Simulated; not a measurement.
# TaAl6 at 3 levels of theory: results, times and hardware

TaAl6 has 7 atoms, and is taken here as neutral and with spin multiplicity 2. A run at the PBE0-D4/def2-TZVP level (262 basis functions) took 1.9 min, on 4 threads of an Arm Neoverse V1. Every run below took under five minutes.

Neighbour distances: Ta–Al 2.44 to 2.61 Å, Al–Al 2.58 to 2.83 Å. Single points, run with an electronic-structure code. Settings: def2-TZVP (262 functions); unrestricted; no search from other starts; core potential. Each run used 4 threads of an Arm Neoverse V1.
- PBE-D4 (started from an earlier run): 13 s; energy −1510.87202 hartree
- r²SCAN-D4 (started from an earlier run): 82 s; energy −1511.46773 hartree
- PBE0-D4: 1.9 min; energy −1510.91819 hartree

No ratio to PBE-D4 is drawn for r²SCAN-D4 or PBE0-D4, because of different settings or a start from an earlier run. ⟨S²⟩ of the unrestricted determinant reaches 0.99, against 0.75 for a pure spin state.

The PBE0-D4 run was launched with `dft run in.yaml --threads 4 --pin off --events-out ev --progress --plain --max-ram 4787MiB`.

Times are wall-clock times, each measured once on a host shared with other jobs, which makes it rough. The times of the program are those of a development build of December 2026. Results belong to these settings; their convergence is not shown here.
